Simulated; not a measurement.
# C2H5BrOSi: results and run times by method

C2H5BrOSi has 10 atoms, and is taken here with a charge of +1 and with spin multiplicity 2. A run at the HSE06-D4/ANO-RCC-VTZP level (237 basis functions) took 2.5 min, on 4 threads of an Intel Xeon 6975P-C (Granite Rapids). Every run below took under five minutes.

Neighbour distances include: Si–Br 2.22 Å, Si–O 1.64 Å, C–O 1.36 Å, C–C 1.32 Å. Single points, computed with an electronic-structure code. Settings: unrestricted. Each one ran with 4 threads of an Intel Xeon 6975P-C (Granite Rapids).
- CAM-B3LYP (pcseg-2, 237 functions; density fitting): 10 s; energy −3017.99388 hartree
- HSE06-D4 (ANO-RCC-VTZP, 237 functions; also forces): 2.5 min; energy −3050.10743 hartree

No cost ratio is given, since the runs differ in settings.

The HSE06-D4/ANO-RCC-VTZP run was launched with `dft run in.yaml --threads 4 --pin off --events-out ev --progress --plain --max-ram 10444MiB`.

Each time is the wall time of a single run on a shared host, where other jobs can slow it. The times of the program are those of a development build of December 2026. Unless noted, its times include a search for a lower state from other starts. The results hold for the settings shown, and need not be converged.
